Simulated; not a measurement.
# The cost of calculations on CHAlS2

CHAlS2 (SMILES S[C-]1[Al+][S]1) has 5 atoms, and is taken here as neutral and with spin multiplicity 1. A run at the r²SCAN-D4/def2-SVP level (73 basis functions) took 3.6 s, on 1 thread of an Intel Xeon at 2.5 GHz (Skylake/Cascade Lake). Every run below took under ten seconds.

Neighbour distances: Al–S 2.43 Å, C–S 1.68 to 1.72 Å, Al–C 2.07 Å, S–H 1.34 Å. Single points, run with an electronic-structure code. Each run used 1 thread of an Intel Xeon at 2.5 GHz (Skylake/Cascade Lake).
- r²SCAN-D4 (def2-SVP, 73 functions; no search from other starts): 3.6 s; energy −1077.03562 hartree
- HF (STO-3G, 33 functions): 0.69 s; energy −1063.27081 hartree

No cost ratio is given, since the runs differ in settings.

The r²SCAN-D4/def2-SVP run was launched with `dft run input.yaml --threads 1 --pin off --max-ram 2610MiB --events-out events.jsonl --progress --plain --runs-dir runs`.

Times are wall-clock times, each measured once on a host shared with other jobs, which makes it rough. The program was a development build of December 2026, and later builds may differ in speed. Unless noted, its times include a search for a lower state from other starts. Results belong to these settings; their convergence is not shown here.
